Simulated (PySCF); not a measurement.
# C6H8F2O at 2 levels of theory: results, times and hardware

C6H8F2O (SMILES FC1(F)CCC2OC2C1) has 17 atoms, and is taken here as neutral and with spin multiplicity 1. An NMR calculation at the PBE0/pcSseg-1 level (193 basis functions) needed 34 s in PySCF, on 1 thread of an Arm Neoverse V2.

Neighbour distances: C–F 1.37 Å, C–O 1.40 Å, C–C 1.47 to 1.53 Å, C–H 1.09 Å. NMR calculations, computed with PySCF 2.14.0 (with in-house routines). Settings: density fitting. Each run used 1 thread of an Arm Neoverse V2.
- revPBE (def2-SVP, 166 functions; continuum solvent, benzene): 18 s; mean C shielding 139.8 ppm, mean H shielding 29.65 ppm, HOMO–LUMO gap 7.34 eV
- PBE0 (pcSseg-1, 193 functions; also field gradients and fields on a grid): 34 s; mean C shielding 133.6 ppm, mean H shielding 29.40 ppm, HOMO–LUMO gap 9.52 eV

No ratio is drawn from the two times, since the runs differ in settings.

Each time is the wall time of a single run on a shared host, where other jobs can slow it. The results hold for the settings shown, and need not be converged.
